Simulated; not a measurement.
# What PBE and MP2 cost for Sr2Te3

Sr2Te3 has 5 atoms, and is taken here as neutral and with spin multiplicity 5, which need not be its ground state. A run at the MP2/def2-TZVP level (216 basis functions) finished in 17 s, on 4 threads of an Arm Neoverse V1, building on an earlier run. Every run below took under a minute.

Neighbour distances: Sr–Te 3.21 Å. Single points, run with an electronic-structure code. Settings: def2-TZVP (216 functions); unrestricted; no search from other starts; core potential; started from an earlier run. Each one ran with 4 threads of an Arm Neoverse V1.

| Method | Energy (hartree) | Correlation energy (hartree) | Wall time | Notes |
| --- | --- | --- | --- | --- |
| BLYP-D4 | −865.46832 | – | 8.0 s |  |
| PBE-D4 | −865.66896 | – | 7.0 s |  |
| r²SCAN-D4 | −866.02475 | – | 18 s |  |
| HF | −861.91109 | – | 26 s |  |
| PBE0-D4 | −865.70272 | – | 15 s |  |
| MP2 | −863.58037 | −1.66923 | 17 s | 12 frozen orbitals |

No ratio to PBE-D4 is drawn for r²SCAN-D4, PBE0-D4 or MP2, because of a start from an earlier run.

The MP2 run was launched with `dft run in.yaml --threads 4 --pin off --events-out ev --progress --plain --max-ram 4787MiB`.

Times are wall-clock times, each measured once on a host shared with other jobs, which makes it rough. The times of the program are those of a development build of December 2026. The results hold for the settings shown, and need not be converged.
